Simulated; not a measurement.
# The cost of calculations on C2H2GeSi

C2H2GeSi has 6 atoms, and is taken here as neutral and with spin multiplicity 1. A run at the r²SCAN-D4/def2-SVP level (88 basis functions) finished in 2.7 s, on 2 threads of an Intel Xeon at 2.5 GHz (Skylake/Cascade Lake). Every run below took under ten seconds.

Neighbour distances: Ge–C 1.94 Å, Si–C 1.88 Å, C–C 1.58 Å, C–H 1.08 to 1.09 Å. Single points, computed with an electronic-structure code. Hardware for each run: 2 threads of an Intel Xeon at 2.5 GHz (Skylake/Cascade Lake).

| Method | Basis | Energy (hartree) | Wall time | Notes |
| --- | --- | --- | --- | --- |
| r²SCAN-D4 | def2-SVP (88 functions) | −2443.31132 | 2.7 s | no search from other starts |
| HF | STO-3G (39 functions) | −2413.18763 | 0.55 s |  |

No cost ratio is given, since the runs differ in settings.

The r²SCAN-D4/def2-SVP run was launched with `dft run input.yaml --threads 2 --pin off --max-ram 4350MiB --events-out events.jsonl --progress --plain --runs-dir runs`.

Each time is the wall time of a single run on a shared host, where other jobs can slow it. The program was a development build of December 2026, and later builds may differ in speed. Unless noted, its times include a search for a lower state from other starts. Results belong to these settings; their convergence is not shown here.
